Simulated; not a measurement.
# C2H6BFO at 11 levels of theory: results, times and hardware

C2H6BFO has 11 atoms, and is taken here as neutral and with spin multiplicity 1. A run at the CCSD(T)/def2-TZVPP level (239 basis functions) finished in 2.4 min, on 4 threads of an Arm Neoverse V1.

Neighbour distances include: C–F 1.39 Å, C–O 1.47 Å, B–O 1.75 Å, C–C 1.51 Å. Single points, run with an electronic-structure code. Each run used 4 threads of an Arm Neoverse V1.

| Method | Basis | Energy (hartree) | Correlation energy (hartree) | HOMO–LUMO gap (eV) | Dipole (D) | Wall time | Notes |
| --- | --- | --- | --- | --- | --- | --- | --- |
| LDA | def2-TZVPP (239 functions) | −277.61163 | – | 5.26 | – | 1.1 s |  |
| BLYP-D4 | def2-TZVPP (239 functions) | −279.75013 | – | 5.25 | – | 1.9 s |  |
| B97M-V | def2-TZVPP (239 functions) | −279.76571 | – | 6.04 | – | 9.0 s |  |
| r²SCAN-D4 | def2-TZVPP (239 functions) | −279.67066 | – | 6.22 | 4.37 | 4.6 s | also forces |
| HSE06-D4 | def2-TZVPP (239 functions) | −279.49785 | – | 6.96 | – | 2.7 s |  |
| PBE0-D4 | def2-TZVPP (239 functions) | −279.51246 | – | 7.74 | – | 2.5 s |  |
| ωB97X-V | def2-TZVPP (239 functions) | −279.73167 | – | 12.18 | – | 7.0 s |  |
| B2PLYP | def2-TZVPP (239 functions) | −279.61107 | – | – | – | 4.7 s | 5 frozen orbitals |
| MP2 | def2-QZVPP (465 functions) | −279.31063 | −1.01259 | – | – | 22 s | 5 frozen orbitals |
| RPA@PBE | def2-TZVPP (239 functions) | −279.74046 | −1.51062 | – | – | 5.5 s | 5 frozen orbitals |
| CCSD(T) | def2-TZVPP (239 functions) | −279.29540 | −1.00984 | – | – | 2.4 min | 5 frozen orbitals |

At the same numerical settings on the same kind of machine, B2PLYP/def2-TZVPP took about 4.1 times as long as LDA/def2-TZVPP, RPA@PBE/def2-TZVPP about 4.8 times and CCSD(T)/def2-TZVPP about 130 times. No ratio to LDA/def2-TZVPP is drawn for r²SCAN-D4/def2-TZVPP or MP2/def2-QZVPP, since the runs differ in settings.

The CCSD(T)/def2-TZVPP run was launched with `dft run in.yaml --threads 4 --pin off --events-out ev --progress --plain --max-ram 10444MiB`.

Times are wall-clock times, each measured once on a shared host, where other jobs can slow it. The program was a development build of December 2026, and later builds may differ in speed. Unless noted, its times include a search for a lower state from other starts. Results belong to these settings; their convergence is not shown here.
